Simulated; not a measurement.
Si2H3O2 at 2 levels of theory: results, times and hardware

Si2H3O2 (SMILES O.[O][Si][SiH]) has 7 atoms, and is taken here as neutral and with spin multiplicity 2. A run at the r²SCAN-D4/def2-SVP level (79 basis functions) finished in 2.3 s, on 1 thread of an Intel Xeon 6975P-C (Granite Rapids).

Neighbour distances: Si–Si 2.25 Å, Si–O 1.52 Å, Si–H 1.51 Å, O–H 0.96 to 0.97 Å. No bond of normal length joins Si2HO and H2O, which come within 2.39 Å. Single points, run with an electronic-structure code. Settings: unrestricted. Each run used 1 thread of an Intel Xeon 6975P-C (Granite Rapids).

Method     Basis                    Energy (hartree)  Wall time  Notes
r²SCAN-D4  def2-SVP (79 functions)  −730.70326        2.3 s      no search from other starts
HF         STO-3G (31 functions)    −720.42065        0.85 s

No cost ratio is given, since the runs differ in settings. ⟨S²⟩ of the unrestricted determinant reaches 1.24, against 0.75 for a pure spin state.

The r²SCAN-D4/def2-SVP run was launched with:
    dft run input.yaml --threads 1 --pin off --max-ram 2610MiB --events-out events.jsonl --progress --plain --runs-dir runs

Each time is the wall time of a single run on a host shared with other jobs, which makes it rough. The times of the program are those of a development build of December 2026. Unless noted, its times include a search for a lower state from other starts. The results hold for the settings shown, and need not be converged.
